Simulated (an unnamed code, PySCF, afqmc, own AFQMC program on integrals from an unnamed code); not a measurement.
# How long does AFQMC/CISD take for AlBr2?

AlBr2 has 3 atoms, and is taken here as neutral and with spin multiplicity 2. A run at the AFQMC/CISD/def2-TZVP level (133 basis functions) needed 2.8 min in afqmc, on one NVIDIA H100 GPU and 2 threads of an AMD EPYC 7R13 (Zen 3), building on an earlier run.

Neighbour distances: Al–Br 2.27 Å. Single points, computed with the unnamed code. Settings: unrestricted.

| Method | Basis | Energy (hartree) | Correlation energy (hartree) | Hardware | Notes |
| --- | --- | --- | --- | --- | --- |
| PBE | def2-TZVP (133 functions) | −5389.93889 | – | 1 thread, AMD EPYC 7R13 (Zen 3) |  |
| r²SCAN | def2-TZVP (133 functions) | −5390.79509 | – | 1 thread, AMD EPYC 7R13 (Zen 3) |  |
| B3LYP | def2-TZVP (133 functions) | −5390.92343 | – | 1 thread, AMD EPYC 7R13 (Zen 3) |  |
| PBE0 | def2-TZVP (133 functions) | −5390.14027 | – | 1 thread, AMD EPYC 7R13 (Zen 3) |  |
| ωB97M-V | def2-TZVP (133 functions) | −5390.54474 | – | 1 thread, AMD EPYC 7R13 (Zen 3) |  |
| B2PLYP | def2-TZVP (133 functions) | −5389.89555 | – | 1 thread, AMD EPYC 7R13 (Zen 3) | 33 frozen orbitals |
| CCSD(T) | def2-TZVPP (138 functions) | −5387.29332 | −0.41449 | 1 × NVIDIA H100 + 1 thread, AMD EPYC 7R13 (Zen 3) | 33 frozen orbitals |
| CCSD(T) | def2-QZVPP (248 functions) | −5387.44053 | −0.45641 | 1 × NVIDIA H100 + 1 thread, AMD EPYC 7R13 (Zen 3) | 33 frozen orbitals |

No ratio to PBE/def2-TZVP is drawn for the higher levels, because of different hardware or settings or searches for a lower state.

The geometry is the same as above. Single point, run with afqmc (an in-house AFQMC program). Settings: def2-TZVP (133 functions); unrestricted; 17 correlated electrons; integrals made beforehand. AFQMC/CISD (phaseless, with the CISD trial state; statistical error 0.24 millihartree; time includes a release of the constraint) took 2.8 min on one NVIDIA H100 GPU and 2 threads of an AMD EPYC 7R13 (Zen 3). Result: energy −5387.29378 hartree.

Neighbour distances: Al–Br 2.27 Å. Single points, computed with PySCF 2.14.0. Settings: unrestricted; density fitting. Each run used 1 thread of an AMD EPYC (Zen 3).

| Method | Basis | Energy (hartree) | Correlation energy (hartree) | Dipole (D) | Notes |
| --- | --- | --- | --- | --- | --- |
| PBE-D4 | def2-TZVPP (138 functions) | −5389.94264 | – | 1.20 |  |
| r²SCAN-D4 | def2-TZVPP (138 functions) | −5390.79576 | – | 1.33 |  |
| ωB97M-V | def2-TZVPP (138 functions) | −5390.54489 | – | 1.59 |  |
| B2PLYP | def2-TZVPP (138 functions) | −5389.89592 | – | – | 33 frozen orbitals |
| CCSD(T) | def2-SVP (82 functions) | −5386.46840 | −0.30688 | – | 33 frozen orbitals |

Neighbour distances at the start: Al–Br 2.32 to 2.34 Å. Geometry optimisation, run with the unnamed code. Settings: def2-SVP (82 functions); unrestricted; PBE0. Result: energy −5389.43017 hartree, dipole 1.38 D.

The AFQMC/CISD/def2-TZVP run was launched with `afqmc ham --method phaseless --trial cisd --walkers 1500 --populations 20 --least-time 60 --time-step 0.005 --steps-per-block 50 --equilibration-blocks 28 --max-blocks 4000 --target-error 0.00024 --factor-cut 1e-05 --start spin_pure --seed 1610 --release-times 0.24,0.51,0.99,1.5 --release-step 0.03 --release-every 4 --taylor-order 6`.

Each time is the wall time of a single run on a shared host, where other jobs can slow it. Other jobs may have used the GPU too. The unnamed code was a development build of December 2026. Results belong to these settings; their convergence is not shown here.
